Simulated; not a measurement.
# How long does CCSD(T) take for B3P2?

B3P2 has 5 atoms, and is taken here as neutral and with spin multiplicity 2. A run at the CCSD(T)/def2-TZVPP level (177 basis functions) took 2.3 min, on 4 threads of an Arm Neoverse V1, building on an earlier run. Every run below took under five minutes.

Neighbour distances: B–P 1.73 Å, B–B 1.58 Å. Single points, run with an electronic-structure code. Settings: unrestricted; no search from other starts; started from an earlier run. Each run used 4 threads of an Arm Neoverse V1.

| Method | Basis | Energy (hartree) | Correlation energy (hartree) | Wall time | Notes |
| --- | --- | --- | --- | --- | --- |
| BLYP-D4 | def2-TZVP (167 functions) | −757.13328 | – | 11 s |  |
| PBE-D4 | def2-TZVP (167 functions) | −756.70703 | – | 45 s | also forces |
| r²SCAN-D4 | def2-TZVP (167 functions) | −757.02522 | – | 54 s |  |
| PBE0-D4 | def2-TZVP (167 functions) | −756.75557 | – | 16 s |  |
| PBE-QIDH | def2-TZVP (167 functions) | −756.53297 | – | 1.7 min | 13 frozen orbitals |
| CCSD(T) | def2-TZVPP (177 functions) | −755.98688 | −0.56070 | 2.3 min | 13 frozen orbitals |

No ratio to PBE-D4/def2-TZVP is drawn for the higher levels, since the runs differ in settings. ⟨S²⟩ of the unrestricted determinant reaches 2.38, against 0.75 for a pure spin state. The T1 diagnostic reaches 0.083, so coupled cluster is less dependable here than usual.

The CCSD(T)/def2-TZVPP run was launched with `dft run in.yaml --threads 4 --pin off --events-out ev --progress --plain --max-ram 4787MiB`.

Times are wall-clock times, each measured once on a host shared with other jobs, which makes it rough. The times of the program are those of a development build of December 2026. Results belong to these settings; their convergence is not shown here.
